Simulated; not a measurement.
# Timings for As6S: PBE, B2PLYP and more

As6S has 7 atoms, and is taken here with a charge of −1 and with spin multiplicity 2. A run at the B2PLYP/def2-SVP level (210 basis functions) took 46 s, on 4 threads of an Arm Neoverse V1, building on an earlier run.

Neighbour distances: As–As 2.43 to 2.55 Å, As–S 2.28 Å. Single points, run with an electronic-structure code. Settings: def2-SVP (210 functions); unrestricted; no search from other starts. Each run used 4 threads of an Arm Neoverse V1.
- PBE-D4 (started from an earlier run): 11 s; energy −13809.76739 hartree
- PBE0-D4: 32 s; energy −13810.15938 hartree
- B2PLYP (59 frozen orbitals; started from an earlier run): 46 s; energy −13809.44661 hartree

No ratio to PBE-D4 is drawn for PBE0-D4 or B2PLYP, because of different settings or a start from an earlier run. The highest filled level lies above zero in at least one run, where the extra charge is then held only by the finite basis.

The B2PLYP run was launched with `dft run in.yaml --threads 4 --pin off --events-out ev --progress --plain --max-ram 4787MiB`.

Each time is the wall time of a single run on a host shared with other jobs, which makes it rough. The times of the program are those of a development build of December 2026. Results belong to these settings; their convergence is not shown here.
